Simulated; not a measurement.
# The cost of calculations on Al32P31

The system is a supercell of composition Al32P31 with a charge of −1 per cell. A run at the HSE06 level (63 atoms, 1×1×1 shifted k mesh) took 2.9 min, on 7 threads of an Arm Neoverse V2. Every run below took under five minutes.

Cell: 63 atoms, edges of 10.940 Å, angles of 90°, 20.78 Å³ per atom. Single point with forces, populations and analysis of states, run with an electronic-structure code. Settings: plane waves to 420 eV with PAW; a 1×1×1 shifted k mesh; no spin polarisation; symmetry off. HSE06 took 2.9 min on 7 threads of an Arm Neoverse V2. Result: gap 1.56 eV, largest force 0.158 eV/Å.

Starting cell: 63 atoms, edges of 10.940 Å, angles of 90°, 20.78 Å³ per atom. Its atoms' positions may differ from those above. Relaxation of the atoms, computed with an electronic-structure code. Further output: populations. Settings: plane waves to 420 eV with PAW; a 1×1×1 shifted k mesh; no spin polarisation; symmetry off. PBEsol took 87 s on 7 threads of an Arm Neoverse V2. Result: gap 0.98 eV.

The HSE06 run was launched with `dft run in.yaml --threads 7 --pin off --max-ram 13300MiB --runs-dir r --events-out ev --progress --plain`.

Times are wall-clock times, each measured once on a shared host, where other jobs can slow it. The times of the program are those of a development build of December 2026. Gaps lie between the cell's highest filled and lowest empty level on the k mesh. Results belong to these settings; their convergence is not shown here.
